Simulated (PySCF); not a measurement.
Timings for C4H3F3: BLYP and PBE0

C4H3F3 has 10 atoms, and is taken here as neutral and with spin multiplicity 3, which need not be its ground state. A run at the PBE0-D3(BJ)/ma-def2-TZVP level (263 basis functions) finished in 65 s in PySCF, on 1 thread of an Intel Xeon at 2.5 GHz. Every run below took under five minutes.

Neighbour distances: C–F 1.36 Å, C–C 1.37 to 1.38 Å, C–H 1.07 to 1.09 Å. No bond of normal length joins C4H3F2 and F, which come within 1.66 Å. Single points, computed with PySCF 2.14.0 (with in-house routines). Settings: unrestricted; density fitting. Each run used 1 thread of an Intel Xeon at 2.5 GHz.

Method       Basis                         Energy (hartree)  Dipole (D)  Wall time
BLYP-D3(BJ)  def2-SV(P) (104 functions)    −453.15629        3.62        51 s
PBE0-D3(BJ)  ma-def2-TZVP (263 functions)  −453.30571        4.22        65 s

No cost ratio is given, since the runs differ in settings.

Each time is the wall time of a single run on a host shared with other jobs, which makes it rough. Results belong to these settings; their convergence is not shown here.
